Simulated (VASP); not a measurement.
# The cost of calculations on Ni2Au

The system is a crystal of composition Ni2Au. A run at the PBE0 level (6 atoms, 3×3×3 k mesh) needed 40 min in VASP, with 1 MPI rank on an Intel Xeon.

Cell: 6 atoms, space group Fd-3m, edges of 4.584 Å, angles of 60°, 11.35 Å³ per atom. Single points, computed with VASP 6.6.1. Settings: no spin polarisation.
- PBE (plane waves to 600 eV with PAW (Au, Ni); 9×9×9 mesh; also fields on a grid): 3.0 min with 1 MPI rank on an Intel Xeon (Emerald Rapids); no gap, pressure 35.5 GPa
- PBE0 (plane waves to 520 eV with PAW (Au, Ni); 3×3×3 mesh): 40 min with 1 MPI rank on an Intel Xeon; no gap, pressure 27.3 GPa

No cost ratio is given, since the runs differ in hardware and settings. The time of PBE0 includes a first step with PBE, which took 12 s.

Each step of the PBE0 run was launched with `mpirun -np 1 vasp_std > vasp.out`.

Each time is the wall time of a single run on a host shared with other jobs, which makes it rough. The 3×3×3 mesh is coarse, and a denser one would cost more. The results hold for the settings shown, and need not be converged.
